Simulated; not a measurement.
# Timings for In4: PBE, MP2 and more

In4 has 4 atoms, and is taken here as neutral and with spin multiplicity 5, which need not be its ground state. A run at the MP2/def2-TZVP level (200 basis functions) finished in 9.0 s, on 4 threads of an Intel Xeon Platinum 8488C (Sapphire Rapids), building on an earlier run. Every run below took under a minute.

Neighbour distances: In–In 3.11 to 3.23 Å. Single points, run with an electronic-structure code. Settings: def2-TZVP (200 functions); unrestricted; no search from other starts; core potential; started from an earlier run. Hardware for each run: 4 threads of an Intel Xeon Platinum 8488C (Sapphire Rapids).
- PBE-D4: 2.8 s; energy −760.65089 hartree
- r²SCAN-D4: 6.5 s; energy −760.90595 hartree
- CAM-B3LYP-D4: 9.0 s; energy −760.51490 hartree
- PBE0-D4: 7.5 s; energy −760.62953 hartree
- PBE-QIDH (16 frozen orbitals): 10 s; energy −759.78699 hartree
- MP2 (16 frozen orbitals): 9.0 s; energy −758.01597 hartree, correlation energy −1.09192 hartree

No ratio to PBE-D4 is drawn for the higher levels, because of a start from an earlier run.

The MP2 run was launched with `dft run in.yaml --threads 4 --pin off --events-out ev --progress --plain --max-ram 4787MiB`.

Times are wall-clock times, each measured once on a shared host, where other jobs can slow it. The times of the program are those of a development build of December 2026. Results belong to these settings; their convergence is not shown here.
